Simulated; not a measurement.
# Si4H4 at 3 levels of theory: results, times and hardware

Si4H4 (SMILES [Si]1[SiH]2[SiH2][SiH]12) has 8 atoms, and is taken here as neutral and with spin multiplicity 1. A run at the CCSD(T)/def2-SVP level (92 basis functions) finished in 9.9 s, on 1 thread of an Intel Xeon at 2.5 GHz (Skylake/Cascade Lake).

Neighbour distances: Si–Si 2.29 to 2.47 Å, Si–H 1.49 to 1.50 Å. Single points, computed with an electronic-structure code. Hardware for each run: 1 thread of an Intel Xeon at 2.5 GHz (Skylake/Cascade Lake).

| Method | Basis | Energy (hartree) | Correlation energy (hartree) | HOMO–LUMO gap (eV) | Dipole (D) | Wall time | Notes |
| --- | --- | --- | --- | --- | --- | --- | --- |
| PBE0 | def2-TZVPD (208 functions) | −1159.86259 | – | 3.96 | 1.14 | 26 s | also forces |
| MP2 | def2-TZVPP (224 functions) | −1158.46875 | −0.46552 | – | – | 18 s | 20 frozen orbitals |
| CCSD(T) | def2-SVP (92 functions) | −1158.04839 | −0.44947 | – | – | 9.9 s | 20 frozen orbitals |

No ratio to PBE0/def2-TZVPD is drawn for MP2/def2-TZVPP or CCSD(T)/def2-SVP, since the runs differ in settings.

The CCSD(T)/def2-SVP run was launched with `dft run input.yaml --threads 1 --pin off --max-ram 2610MiB --events-out events.jsonl --progress --plain --runs-dir runs`.

Times are wall-clock times, each measured once on a shared host, where other jobs can slow it. The times of the program are those of a development build of December 2026. Unless noted, its times include a search for a lower state from other starts. Results belong to these settings; their convergence is not shown here.
